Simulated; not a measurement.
# Timings for Rb2MgF4: PBEsol and r²SCAN

The system is a crystal of composition Rb2MgF4. A relaxation of cell and atoms at the r²SCAN+rVV10 level (7 atoms, 4×4×6 k mesh) finished in 46 s, on 4 threads of an Arm Neoverse V2. Every run below took under a minute.

Starting cell: 7 atoms, space group C2/m, edges of 6.165, 6.165 and 3.990 Å, angles of 92.4°, 92.4° and 62°, 19.11 Å³ per atom. Relaxation of cell and atoms, computed with an electronic-structure code. Further output: fields on a grid. Settings: plane waves to 500 eV with PAW; a 4×4×6 k mesh; no spin polarisation. r²SCAN+rVV10 took 46 s on 4 threads of an Arm Neoverse V2. Result: relaxed volume 18.48 Å³/atom, gap 5.98 eV.

Starting cell: 7 atoms, space group C2/m, edges of 5.470, 5.470 and 4.182 Å, angles of 90.9°, 90.9° and 64.2°, 16.09 Å³ per atom. Relaxation of cell and atoms, run with an electronic-structure code. Further output: fields on a grid. Settings: plane waves to 420 eV with PAW; a 4×4×6 k mesh; no spin polarisation. PBEsol took 34 s on 4 threads of an Arm Neoverse V2. Result: relaxed volume 19.11 Å³/atom, gap 5.23 eV.

The r²SCAN+rVV10 run was launched with `dft run input.yaml --threads 4 --pin off --max-ram 4608MiB --backend cpu --events-out ev --progress --plain --runs-dir out`.

Each time is the wall time of a single run on a host shared with other jobs, which makes it rough. The program was a development build of December 2026, and later builds may differ in speed. Gaps are read on the k mesh, which can miss the band edges. Results belong to these settings; their convergence is not shown here.
